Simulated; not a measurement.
# Timings for PbCl4: PBE, CCSD and more

PbCl4 has 5 atoms, and is taken here with a charge of −1 and with spin multiplicity 2. A run at the CCSD/def2-mTZVPP level (144 basis functions) took 3.8 s, on one NVIDIA H100 GPU and 2 threads of an AMD EPYC 7R13 (Zen 3).

Neighbour distances: Pb–Cl 2.45 Å. Single points, computed with an electronic-structure code. Settings: core potential.
- PBE-D4 (def2-TZVPD, 240 functions; unrestricted; no search from other starts; started from an earlier run): 6.5 s on 2 threads of an AMD EPYC 7R13 (Zen 3); energy −2033.27995 hartree
- r²SCAN-D4 (def2-TZVPD, 240 functions; unrestricted; no search from other starts; started from an earlier run): 14 s on 2 threads of an AMD EPYC 7R13 (Zen 3); energy −2033.96297 hartree
- PBE0-D4 (def2-TZVPD, 240 functions; unrestricted; no search from other starts; started from an earlier run): 17 s on 2 threads of an AMD EPYC 7R13 (Zen 3); energy −2033.38791 hartree
- CCSD (def2-mTZVPP, 144 functions; 24 frozen orbitals; restricted open-shell): 3.8 s on one NVIDIA H100 GPU and 2 threads of an AMD EPYC 7R13 (Zen 3); energy −2030.90323 hartree, correlation energy −0.82593 hartree

No ratio to PBE-D4/def2-TZVPD is drawn for r²SCAN-D4/def2-TZVPD, PBE0-D4/def2-TZVPD or CCSD/def2-mTZVPP, because of different hardware or settings or a start from an earlier run.

The CCSD/def2-mTZVPP run was launched with `dft run in.yaml --threads 2 --pin off --events-out ev --progress --plain --max-ram 20480MiB --backend cuda --devices 0, --max-vram 18GiB`.

Each time is the wall time of a single run on a host shared with other jobs, which makes it rough. Other jobs may have used the GPU too. The program was a development build of December 2026, and later builds may differ in speed. Unless noted, its times include a search for a lower state from other starts. Results belong to these settings; their convergence is not shown here.
